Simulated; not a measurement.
# Al4Sb5H16 at 2 levels of theory: results, times and hardware

Al4Sb5H16 has 25 atoms, and is taken here with a charge of +1 and with spin multiplicity 3, which need not be its ground state. A run at the PBE0-D4/def2-SVP level (282 basis functions) took 1.9 min, on 4 threads of an Arm Neoverse V1.

Neighbour distances: Al–Sb 2.70 to 2.75 Å, Sb–H 1.71 Å, Al–H 1.59 Å. Single points, computed with an electronic-structure code. Settings: def2-SVP (282 functions); unrestricted; no search from other starts; core potential. Each one ran with 4 threads of an Arm Neoverse V1.
- PBE-D4 (started from an earlier run): 79 s; energy −2179.37608 hartree
- PBE0-D4: 1.9 min; energy −2179.53785 hartree

No cost ratio is given, since the runs differ in settings.

The PBE0-D4 run was launched with `dft run in.yaml --threads 4 --pin off --events-out ev --progress --plain --max-ram 6963MiB`.

Each time is the wall time of a single run on a shared host, where other jobs can slow it. The program was a development build of December 2026, and later builds may differ in speed. The results hold for the settings shown, and need not be converged.
